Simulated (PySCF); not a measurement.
# Timings for C7H11OP: ωB97X-D and PBE0

C7H11OP (SMILES C=CP1(=O)CC=C(C)C1) has 20 atoms, and is taken here as neutral and with spin multiplicity 1. An NMR calculation at the PBE0/pcSseg-1 level (215 basis functions) took 42 s in PySCF, on 1 thread of an Arm Neoverse V2.

Neighbour distances: P–O 1.50 Å, C–P 1.81 to 1.84 Å, C–C 1.33 to 1.51 Å, C–H 1.09 to 1.11 Å. NMR calculations, run with PySCF 2.14.0 (with in-house routines). Settings: pcSseg-1 (215 functions); density fitting. Each one ran with 1 thread of an Arm Neoverse V2.
- PBE0 (continuum solvent, methanol): 42 s; mean C shielding 90.8 ppm, mean H shielding 27.50 ppm, HOMO–LUMO gap 6.47 eV
- ωB97X-D: 54 s; mean C shielding 90.5 ppm, mean H shielding 27.81 ppm, HOMO–LUMO gap 10.27 eV

No ratio is drawn from the two times, since the runs differ in settings.

Each time is the wall time of a single run on a host shared with other jobs, which makes it rough. Results belong to these settings; their convergence is not shown here.
